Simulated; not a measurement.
What MP2 and CCSD(T) cost for InBGeH4Cl

InBGeH4Cl has 8 atoms, and is taken here with a charge of +1 and with spin multiplicity 1. A run at the CCSD(T)/def2-SVP level (110 basis functions) finished in 8.7 s, on 2 threads of an Intel Xeon 6975P-C (Granite Rapids).

Neighbour distances include: In–B 2.79 Å, Ge–Cl 2.48 Å, B–Cl 1.91 Å, Ge–H 1.59 to 1.84 Å. Single points, computed with an electronic-structure code. Settings: core potential. Hardware for each run: 2 threads of an Intel Xeon 6975P-C (Granite Rapids).

Method   Basis                       Energy (hartree)  Correlation energy (hartree)  Wall time  Notes
MP2      def2-TZVPP (227 functions)  −2751.73892       −0.82063                      5.4 s      19 frozen orbitals
CCSD(T)  def2-SVP (110 functions)    −2751.04579       −0.58167                      8.7 s      19 frozen orbitals

No ratio is drawn from the two times, since the runs differ in settings.

The CCSD(T)/def2-SVP run was launched with:
    dft run input.yaml --threads 2 --pin off --max-ram 4350MiB --events-out events.jsonl --progress --plain --runs-dir runs

Times are wall-clock times, each measured once on a shared host, where other jobs can slow it. The times of the program are those of a development build of December 2026. Unless noted, its times include a search for a lower state from other starts. Results belong to these settings; their convergence is not shown here.
